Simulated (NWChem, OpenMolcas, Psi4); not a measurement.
What PBE and CCSD(T) cost for C2H7NSi

C2H7NSi has 11 atoms, and is taken here with a charge of +1 and with spin multiplicity 2. A run at the CCSD(T)/6-31G* level (74 basis functions) needed 50 s in OpenMolcas, on 1 thread of an Intel Xeon Platinum 8259CL (Cascade Lake).

Neighbour distances include: Si–N 1.75 Å, Si–C 1.86 Å, C–N 1.26 Å, Si–H 1.49 to 1.50 Å. Single points, computed with OpenMolcas 26.06. Settings: 6-31G* (74 functions). Each one ran with 1 thread of an Intel Xeon Platinum 8259CL (Cascade Lake).

Method   Energy (hartree)  Wall time  Notes
PBE      −423.97057        82 s       unrestricted
revPBE   −424.20540        87 s       unrestricted
TPSS     −424.35935        2.8 min    unrestricted
r²SCAN   −424.19141        2.2 min    unrestricted
HF       −422.87416        10 s       unrestricted
B3LYP    −424.32626        80 s       unrestricted
M06-2X   −424.20009        1.8 min    unrestricted
PBE0     −424.01422        82 s       unrestricted
CCSD(T)  −423.39715        50 s       8 frozen orbitals; restricted open-shell

On like hardware and at like settings, r²SCAN took about 1.6 times as long as PBE, and PBE0 about as long. No ratio to PBE is drawn for CCSD(T), since the runs differ in settings.

The geometry is the same as above. Single points, run with Psi4 1.11. Settings: 6-31G* (74 functions); unrestricted. Each run used 1 thread of an AMD EPYC 9R45 (Zen 5).

Method      Energy (hartree)  Correlation energy (hartree)  Notes
TPSSh       −424.33844        –                             also forces
DSD-PBEP86  −423.68335        –                             8 frozen orbitals; density fitting for correlation
MP3         −423.36198        −0.48783                      8 frozen orbitals

No ratio to TPSSh is drawn for DSD-PBEP86 or MP3, since the runs differ in settings.

The geometry is the same as above. Single points, run with NWChem 7.3.0. Settings: 6-31G* (74 functions); unrestricted. Hardware for each run: 1 thread of an Intel Xeon 6975P-C (Granite Rapids).

Method  Energy (hartree)  Correlation energy (hartree)  Notes
HF      −422.87416        –
PBE0    −424.01422        –
MP2     −423.31890        −0.44474                      8 frozen orbitals

No ratio to HF is drawn for PBE0 or MP2, since the runs differ in settings.

The CCSD(T) run was launched with:
    pymolcas test.input > test.log

Each time is the wall time of a single run on a shared host, where other jobs can slow it. The results hold for the settings shown, and need not be converged.
